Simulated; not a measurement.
# Al5H3O9: results and run times by method

Al5H3O9 has 17 atoms, and is taken here as neutral and with spin multiplicity 1. A run at the MP2/def2-SVP level (231 basis functions) needed 36 s, on 4 threads of an Arm Neoverse V1, building on an earlier run.

Neighbour distances include: Al–Al 2.48 to 2.98 Å, Al–O 1.67 to 2.07 Å, O–O 1.58 Å, Al–H 1.57 Å. Single points, run with an electronic-structure code. Settings: no search from other starts. Each run used 4 threads of an Arm Neoverse V1.
- PBE-D4 (def2-TZVP, 482 functions; started from an earlier run; also forces): 23 s; energy −1890.58491 hartree, dipole 11.69 D
- B97M-V (def2-TZVP, 482 functions; started from an earlier run): 66 s; energy −1891.44408 hartree, HOMO–LUMO gap 0.04 eV
- r²SCAN-D4 (def2-TZVP, 482 functions; started from an earlier run): 44 s; energy −1891.51684 hartree
- HF (STO-3G, 93 functions): 2.0 s; energy −1861.87862 hartree, HOMO–LUMO gap 2.43 eV
- PBE0-D4 (def2-TZVP, 482 functions; started from an earlier run): 67 s; energy −1890.64089 hartree, HOMO–LUMO gap 0.54 eV
- MP2 (def2-SVP, 231 functions; 34 frozen orbitals; started from an earlier run): 36 s; energy −1886.68087 hartree, correlation energy −1.98094 hartree

No ratio to PBE-D4/def2-TZVP is drawn for the higher levels, since the runs differ in settings.

The MP2/def2-SVP run was launched with `dft run in.yaml --threads 4 --pin off --events-out ev --progress --plain --max-ram 9574MiB`.

Times are wall-clock times, each measured once on a host shared with other jobs, which makes it rough. The program was a development build of December 2026, and later builds may differ in speed. The results hold for the settings shown, and need not be converged.
